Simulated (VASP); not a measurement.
MgCd2: results and run times by method

The system is a crystal of composition MgCd2. A run at the r²SCAN level (6 atoms, 9×9×8 k mesh) needed 17 min in VASP, with 1 MPI rank on an AMD EPYC (Zen 5).

Cell: 6 atoms, space group P-62m, edges of 5.413, 5.413 and 5.008 Å, angles of 90°, 90° and 120°, 21.18 Å³ per atom. Single points with forces and stress, computed with VASP 6.6.1. Settings: no spin polarisation.

Method  Basis                 k mesh  Gap (eV)  Pressure (GPa)  Largest force (eV/Å)  Wall time  Hardware
LDA     PAW (Cd, Mg), 520 eV  6×6×5   none      −3.8            0.001                 68 s       1 MPI rank, AMD EPYC 7R43 (Zen 3)
PBEsol  PAW (Cd, Mg), 600 eV  9×9×8   none      −1.2            0.031                 2.8 min    1 MPI rank, Intel Xeon
r²SCAN  PAW (Cd, Mg), 660 eV  9×9×8   none      −0.1            0.057                 17 min     1 MPI rank, AMD EPYC (Zen 5)

No ratio to LDA is drawn for r²SCAN, since the runs differ in hardware and settings. The time of r²SCAN includes a first step with PBE, which took 3.5 min.

Each step of the r²SCAN run was launched with:
    mpirun -np 1 vasp_std > vasp.out

Each time is the wall time of a single run on a shared host, where other jobs can slow it. The results hold for the settings shown, and need not be converged.
